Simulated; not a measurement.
The cost of calculations on C2HO2

C2HO2 (SMILES C#[O+].[C-2]=O) has 5 atoms, and is taken here with a charge of −1 and with spin multiplicity 1. A run at the r²SCAN-D4/def2-SVPD level (94 basis functions) finished in 4.5 s, on 1 thread of an AMD EPYC (Zen 3). Every run below took under ten seconds.

Neighbour distances: C–O 1.17 to 1.24 Å, C–H 1.20 Å. No bond of normal length joins CHO and CO, which come within 1.95 Å. Single points, run with an electronic-structure code. Hardware for each run: 1 thread of an AMD EPYC (Zen 3).

Method     Basis                     Energy (hartree)  Wall time  Notes
r²SCAN-D4  def2-SVPD (94 functions)  −226.88785        4.5 s      no search from other starts
HF         STO-3G (21 functions)     −222.73605        0.60 s

No cost ratio is given, since the runs differ in settings.

The r²SCAN-D4/def2-SVPD run was launched with:
    dft run input.yaml --threads 1 --pin off --max-ram 2610MiB --events-out events.jsonl --progress --plain --runs-dir runs

Times are wall-clock times, each measured once on a shared host, where other jobs can slow it. The times of the program are those of a development build of December 2026. Unless noted, its times include a search for a lower state from other starts. Results belong to these settings; their convergence is not shown here.
